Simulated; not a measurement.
W17S35Cl at 3 levels of theory: results, times and hardware

The system is a supercell of composition W17S35Cl with a charge of −1 per cell. A run at the HSE06 level (53 atoms, 1×1×1 shifted k mesh) finished in 68 s, on one NVIDIA H100 GPU and 2 threads of an AMD EPYC 7R13 (Zen 3), building on an earlier run. Every run below took under five minutes.

Cell: 53 atoms, edges of 9.381, 9.381 and 12.165 Å, angles of 90°, 90° and 120°, 17.49 Å³ per atom. Single points with forces, run with an electronic-structure code. Settings: a 1×1×1 shifted k mesh; spin-polarised; total moment held. Each run used one NVIDIA H100 GPU and 2 threads of an AMD EPYC 7R13 (Zen 3).

Method  Basis                         Gap (eV)  Largest force (eV/Å)  Net moment (μB)  Wall time  Notes
PBE     PAW (an earlier set), 550 eV  0.21      0.016                 2.00             5.5 s
r²SCAN  PAW (an earlier set), 500 eV  0.37      0.316                 2.00             7.2 s
HSE06   PAW (an earlier set), 420 eV  –         0.558                 –                68 s       started from an earlier run; also populations, field gradients and analysis of states

No ratio to PBE is drawn for r²SCAN or HSE06, since the runs differ in settings. At one k point in this cell, the results of HSE06 may be off.

Each time is the wall time of a single run on a host shared with other jobs, which makes it rough. Other jobs may have used the GPU too. The program was a development build of December 2026, and later builds may differ in speed. With spin, its times can include a search for a lower state. Gaps lie between the cell's highest filled and lowest empty level on the k mesh. The 1×1×1 mesh is coarse, and a denser one would cost more. The results hold for the settings shown, and need not be converged.
